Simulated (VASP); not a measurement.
# The cost of calculations on Mg5O4

The system is a slab of composition Mg5O4. A relaxation of the atoms at the r²SCAN level (9 atoms, 9×9×1 k mesh) needed 55 min in VASP, with 1 MPI rank on a virtual AMD Turin.

Starting cell: 9 atoms, edges of 2.973, 2.973 and 24.709 Å, angles of 90°, 90° and 120°. Relaxation of the atoms, run with VASP 6.6.1. Settings: plane waves to 520 eV with PAW (Mg, O); a 9×9×1 k mesh; no spin polarisation. r²SCAN took 55 min with 1 MPI rank on a virtual AMD Turin. Result: no gap.

The time of r²SCAN includes a first step with PBE, which took 1.8 min. A busy host probably lengthened the run of r²SCAN.

Another structure of this composition: 9 atoms, edges of 3.008, 3.008 and 24.824 Å, angles of 90°, 90° and 120°. Single point with forces, stress and fields on a grid, computed with VASP 6.6.1. Settings: plane waves to 520 eV with PAW (Mg, O); a 9×9×1 k mesh; no spin polarisation. PBE took 68 s with 1 MPI rank on an Intel Xeon Platinum 8375C (Ice Lake). Result: no gap, largest force 0.031 eV/Å.

Each step of the r²SCAN run was launched with `mpirun -np 1 vasp_std > vasp.out`.

Times are wall-clock times, each measured once on a host shared with other jobs, which makes it rough. The results hold for the settings shown, and need not be converged.
